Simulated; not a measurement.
FeB31N32 at 2 levels of theory: results, times and hardware

The system is a supercell of composition FeB31N32 with a charge of −1 per cell. A run at the HSE06 level (64 atoms, 1×1×1 shifted k mesh) finished in 65 s, on 7 threads of an Arm Neoverse V2. Every run below took under five minutes.

Starting cell: 64 atoms, edges of 7.212 Å, angles of 90°, 5.86 Å³ per atom. Relaxation of the atoms, computed with an electronic-structure code. Further output: populations. Settings: plane waves to 420 eV with PAW; a 1×1×1 shifted k mesh; spin-polarised; symmetry off. PBEsol took 42 s on 7 threads of an Arm Neoverse V2. Result: gap 0.18 eV, net moment 2.00 μB.

Cell: 64 atoms, edges of 7.212 Å, angles of 90°, 5.86 Å³ per atom. Its atoms' positions may differ from those above. Single point with forces, populations and analysis of states, computed with an electronic-structure code. Settings: plane waves to 420 eV with PAW; a 1×1×1 shifted k mesh; no spin polarisation; symmetry off. HSE06 took 65 s on 7 threads of an Arm Neoverse V2. Result: gap 2.46 eV, largest force 0.625 eV/Å.

The forces show that the atoms are well away from equilibrium.

The HSE06 run was launched with:
    dft run in.yaml --threads 7 --pin off --max-ram 13300MiB --runs-dir r --events-out ev --progress --plain

Times are wall-clock times, each measured once on a host shared with other jobs, which makes it rough. The times of the program are those of a development build of December 2026. With spin, its times can include a search for a lower state. Gaps lie between the cell's highest filled and lowest empty level on the k mesh. The 1×1×1 mesh is coarse, and a denser one would cost more. Results belong to these settings; their convergence is not shown here.
